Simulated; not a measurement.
# Timings for CH3AlBrFSi: BLYP and B97

CH3AlBrFSi has 8 atoms, and is taken here as neutral and with spin multiplicity 3, which need not be its ground state. A run at the B97/def2-SVPD level (156 basis functions) took 39 s, on 4 threads of an Arm Neoverse V1. Every run below took under a minute.

Neighbour distances include: Al–Br 2.51 Å, C–Br 2.02 Å, Al–Si 2.32 Å, Si–F 1.60 Å. Single point with forces, run with an electronic-structure code. Settings: def2-SVPD (156 functions); restricted open-shell; scalar-relativistic. B97 took 39 s on 4 threads of an Arm Neoverse V1. Result: energy −3270.61795 hartree, dipole 1.46 D.

Another geometry was used too. Neighbour distances include: Al–Br 2.55 Å, C–Br 2.00 Å, Al–Si 2.33 Å, Si–F 1.57 Å. The geometry need not be a minimum. Single point with forces, computed with an electronic-structure code. Settings: pcseg-2 (213 functions); restricted open-shell. BLYP-D3(BJ) took 18 s on 4 threads of an Arm Neoverse V1. Result: energy −3245.88435 hartree, dipole 0.67 D.

The B97/def2-SVPD run was launched with `dft run in.yaml --threads 4 --pin off --events-out ev --progress --plain --max-ram 10444MiB`.

Each time is the wall time of a single run on a host shared with other jobs, which makes it rough. The times of the program are those of a development build of December 2026. Unless noted, its times include a search for a lower state from other starts. The results hold for the settings shown, and need not be converged.
